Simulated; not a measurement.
# Si2PH at 3 levels of theory: results, times and hardware

Si2PH (SMILES [Si]1=[SiH]P=1) has 4 atoms, and is taken here as neutral and with spin multiplicity 3, which need not be its ground state. A run at the CCSD(T)/def2-TZVPP level (140 basis functions) took 25 s, on 1 thread of an Intel Xeon 6975P-C (Granite Rapids). Every run below took under a minute.

Neighbour distances: Si–P 2.18 to 2.22 Å, Si–Si 2.47 Å, Si–H 1.49 Å. Single points, computed with an electronic-structure code. Settings: unrestricted. Hardware for each run: 1 thread of an Intel Xeon 6975P-C (Granite Rapids).

| Method | Basis | Energy (hartree) | Wall time | Notes |
| --- | --- | --- | --- | --- |
| r²SCAN-D4 | def2-SVP (59 functions) | −920.48394 | 1.4 s | no search from other starts |
| HF | STO-3G (28 functions) | −908.54572 | 0.62 s |  |

No cost ratio is given, since the runs differ in settings. ⟨S²⟩ of the unrestricted determinant reaches 2.66, against 2.00 for a pure spin state.

Another geometry was used too. Neighbour distances: Si–P 2.14 to 2.22 Å, Si–Si 2.48 Å, Si–H 1.51 Å. Single point, run with an electronic-structure code. Settings: def2-TZVPP (140 functions); unrestricted. CCSD(T) (15 frozen orbitals) took 25 s on 1 thread of an Intel Xeon 6975P-C (Granite Rapids). Result: energy −919.51640 hartree, correlation energy −0.38928 hartree.

The CCSD(T)/def2-TZVPP run was launched with `dft run input.yaml --threads 1 --pin off --max-ram 2610MiB --events-out events.jsonl --progress --plain --runs-dir runs`.

Times are wall-clock times, each measured once on a host shared with other jobs, which makes it rough. The times of the program are those of a development build of December 2026. Unless noted, its times include a search for a lower state from other starts. Results belong to these settings; their convergence is not shown here.
